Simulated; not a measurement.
# What r²SCAN and PBE0 cost for GeSiOCl

GeSiOCl has 4 atoms, and is taken here with a charge of +1 and with spin multiplicity 3, which need not be its ground state. A run at the PBE0/def2-TZVPD level (183 basis functions) took 6.3 s, on 2 threads of an Intel Xeon 6975P-C (Granite Rapids). Every run below took under ten seconds.

Neighbour distances: Ge–Cl 2.15 Å, Ge–O 2.00 Å, Si–O 1.56 Å. Single point, computed with an electronic-structure code. Settings: def2-TZVPD (183 functions); unrestricted. PBE0 took 6.3 s on 2 threads of an Intel Xeon 6975P-C (Granite Rapids). Result: energy −2901.05803 hartree.

Another geometry was used too. Neighbour distances: Ge–Cl 2.06 Å, Ge–O 2.10 Å, Si–O 1.53 Å. Single point, computed with an electronic-structure code. Settings: def2-SVP (82 functions); unrestricted; no search from other starts. r²SCAN-D4 took 1.4 s on 2 threads of an Intel Xeon 6975P-C (Granite Rapids). Result: energy −2900.95283 hartree.

The PBE0/def2-TZVPD run was launched with `dft run input.yaml --threads 2 --pin off --max-ram 4350MiB --events-out events.jsonl --progress --plain --runs-dir runs`.

Each time is the wall time of a single run on a host shared with other jobs, which makes it rough. The times of the program are those of a development build of December 2026. Unless noted, its times include a search for a lower state from other starts. Results belong to these settings; their convergence is not shown here.
